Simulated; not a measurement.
# Timings for TiRu14: LDA, r²SCAN and more

The system is a supercell of composition TiRu14. A run at the r²SCAN level (15 atoms, 4×4×2 k mesh) took 16 s, on 8 threads of an Intel Xeon Platinum 8488C (Sapphire Rapids). Every run below took under a minute.

Cell: 15 atoms, edges of 5.445, 5.445 and 8.574 Å, angles of 90°, 90° and 120°, 14.68 Å³ per atom. Single points with forces, run with an electronic-structure code. Settings: a 4×4×2 k mesh; no spin polarisation. Each run used 8 threads of an Intel Xeon Platinum 8488C (Sapphire Rapids).
- LDA (plane waves to 420 eV with PAW (an earlier set)): 6.1 s; no gap, largest force 0.195 eV/Å
- PBEsol (plane waves to 420 eV with PAW (an earlier set)): 6.6 s; no gap, largest force 0.127 eV/Å
- r²SCAN (plane waves to 500 eV with PAW (an earlier set)): 16 s; no gap, largest force 0.088 eV/Å

No ratio to LDA is drawn for r²SCAN, since the runs differ in settings.

The r²SCAN run was launched with `dft run input.yaml --threads 8 --pin off --max-ram 18841MiB --backend cpu --events-out ev --progress --plain --runs-dir out`.

Each time is the wall time of a single run on a shared host, where other jobs can slow it. The times of the program are those of a development build of December 2026. Results belong to these settings; their convergence is not shown here.
